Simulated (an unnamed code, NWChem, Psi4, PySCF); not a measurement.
# How long does CCSD(T) take for N2H5?

N2H5 (SMILES N[NH3+]) has 7 atoms, and is taken here with a charge of +1 and with spin multiplicity 1.

Neighbour distances: N–N 1.43 Å, N–H 1.02 to 1.04 Å. Single points, computed with the unnamed code. Settings: STO-3G (15 functions). Each one ran with 1 thread of an Arm Neoverse V2.

| Method | Energy (hartree) | Correlation energy (hartree) | Wall time | Notes |
| --- | --- | --- | --- | --- |
| PBE | −110.64032 | – | 0.78 s |  |
| SVWN5 | −109.84090 | – | 0.52 s |  |
| r²SCAN | −110.72838 | – | 1.6 s |  |
| HF | −110.15255 | – | 0.06 s |  |
| B3LYP | −110.77579 | – | 0.82 s |  |
| HSE06 | −110.66425 | – | 0.96 s |  |
| ωB97M-V | −110.76563 | – | 14 s |  |
| B2PLYP | −110.60305 | – | 1.0 s | 2 frozen orbitals |
| MP2 | −110.25693 | −0.10438 | 0.06 s | 2 frozen orbitals |
| RPA@PBE | −110.36248 | −0.21440 | 1.1 s | 2 frozen orbitals |
| CCSD(T) | −110.29013 | −0.13758 | 0.10 s | 2 frozen orbitals |
| CCSDT | −110.29037 | −0.13783 | 0.18 s | 2 frozen orbitals |
| CCSDT(Q) | −110.29048 | −0.13794 | 0.20 s | 2 frozen orbitals |
| CCSDTQ | −110.29049 | −0.13795 | 3.6 s | 2 frozen orbitals |
| full CI | −110.29050 | – | 9.3 s | 2 frozen orbitals |

On like hardware and at like settings, B2PLYP took about 0.61 times as long as r²SCAN, RPA@PBE about 0.71 times and full CI about 5.7 times. A ratio under one can come from fewer iterations or a quieter host. No ratio to r²SCAN is drawn for some of the others, because of different settings or a very short run. CCSDTQ lies 0.36 millihartree below CCSD(T).

The geometry is the same as above. Single points, run with Psi4 1.11.

| Method | Basis | Energy (hartree) | Correlation energy (hartree) | HOMO–LUMO gap (eV) | Hardware | Notes |
| --- | --- | --- | --- | --- | --- | --- |
| PBE | aug-cc-pVDZ (91 functions) | −112.09131 | – | 6.02 | 1 thread, Intel Xeon Platinum 8259CL (Cascade Lake) | also forces |
| TPSS | aug-cc-pVDZ (91 functions) | −112.24256 | – | 6.37 | 1 thread, Intel Xeon Platinum 8259CL (Cascade Lake) | also forces |
| PW6B95-D3(BJ) | cc-pVTZ-DK (130 functions) | −112.38087 | – | 8.82 | 1 thread, AMD EPYC 9R45 (Zen 5) | density fitting |
| CISD | cc-pCVDZ (61 functions) | −112.00984 | −0.41767 | – | 1 thread, AMD EPYC 9B45 (Zen 5) | no frozen orbitals; DKH2 |
| CCSD(T) | def2-TZVP (92 functions) | −112.02925 | −0.45630 | – | 1 thread, Intel Xeon 6975P-C (Granite Rapids) | 2 frozen orbitals |

No ratio to PBE/aug-cc-pVDZ is drawn for the higher levels, since the runs differ in hardware or settings.

Another geometry was used too. Neighbour distances: N–N 1.41 Å, N–H 1.02 to 1.04 Å. Single points, run with PySCF 2.14.0 (with in-house routines).

| Method | Basis | Energy (hartree) | Correlation energy (hartree) | HOMO–LUMO gap (eV) | Hardware | Notes |
| --- | --- | --- | --- | --- | --- | --- |
| PBE-D3(BJ) | def2-TZVP (92 functions) | −112.12313 | – | 6.30 | 1 thread, Arm Neoverse N1 | density fitting |
| r²SCAN-D3(BJ) | def2-TZVP (92 functions) | −112.19085 | – | 7.54 | 1 thread, Arm Neoverse N1 | density fitting |
| HF | def2-TZVP (92 functions) | −111.57418 | – | 15.76 | 1 thread, Arm Neoverse N1 | density fitting |
| HSE06 | def2-TZVP (92 functions) | −112.13803 | – | 8.10 | 1 thread, Arm Neoverse N1 | density fitting |
| MP2 | ma-def2-TZVP (100 functions) | −111.99324 | −0.41892 | – | 1 thread, Arm Neoverse V1 | 2 frozen orbitals |
| CCSD(T) | ma-def2-TZVP (100 functions) | −112.03061 | −0.45629 | – | 1 thread, Arm Neoverse V1 | 2 frozen orbitals |

No ratio to PBE-D3(BJ)/def2-TZVP is drawn for the higher levels, because of different hardware or settings or a very short run. MP2/ma-def2-TZVP gives 92 % of the correlation energy of CCSD(T)/ma-def2-TZVP.

Neighbour distances: N–N 1.43 Å, N–H 1.02 to 1.04 Å. Single points, run with NWChem 7.3.0.

| Method | Basis | Energy (hartree) | Correlation energy (hartree) | HOMO–LUMO gap (eV) | Hardware | Notes |
| --- | --- | --- | --- | --- | --- | --- |
| B86bPBE | 6-311G | −112.17253 | – | – | 1 thread, Intel Xeon 6975P-C (Granite Rapids) | also forces |
| PBE0 | def2-SVP (53 functions) | −111.99828 | – | 8.91 | 1 thread, Intel Xeon Platinum 8488C (Sapphire Rapids) | also forces |
| CCSD(T) | def2-TZVP (92 functions) | −112.02925 | −0.45630 | – | 1 thread, Intel Xeon Platinum 8488C (Sapphire Rapids) | 2 frozen orbitals |

No ratio to B86bPBE/6-311G is drawn for PBE0/def2-SVP or CCSD(T)/def2-TZVP, since the runs differ in hardware and settings.

The CCSD(T)/def2-TZVP (NWChem) run was launched with `nwchem input.nw > input.out`.

Times are wall-clock times, each measured once on a host shared with other jobs, which makes it rough. The unnamed code was a development build of December 2026, and later builds may differ in speed. Unless noted, its times include a search for a lower state from other starts. The results hold for the settings shown, and need not be converged.
